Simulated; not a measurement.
GeH4SeS at 3 levels of theory: results, times and hardware

GeH4SeS (SMILES [SH][GeH2][SeH]) has 7 atoms, and is taken here as neutral and with spin multiplicity 1. A geometry optimisation at the PBE0-D4/def2-SVP level (102 basis functions) needed 2.9 min, on 1 thread of an Arm Neoverse V2. Every run below took under five minutes.

Neighbour distances at the start include: Ge–Se 2.38 Å, Ge–S 2.24 Å, Se–H 1.49 Å, Ge–H 1.55 Å. Geometry optimisations, run with an electronic-structure code. Settings: def2-SVP (102 functions). Each one ran with 1 thread of an Arm Neoverse V2.

Method   Energy (hartree)  Dipole (D)  Wall time
LDA      −4870.52451       1.57        47 s
PBE-D4   −4877.66790       1.49        81 s
PBE0-D4  −4877.83736       1.59        2.9 min

No ratio to PBE-D4 is drawn for PBE0-D4, because of possibly different numbers of steps.

The PBE0-D4 run was launched with:
    dft run input.yaml --threads 1 --pin off --max-ram 2560MiB --backend cpu --events-out ev --progress --plain --runs-dir out

Times are wall-clock times, each measured once on a shared host, where other jobs can slow it. The program was a development build of December 2026, and later builds may differ in speed. Unless noted, its times include a search for a lower state from other starts. Results belong to these settings; their convergence is not shown here.
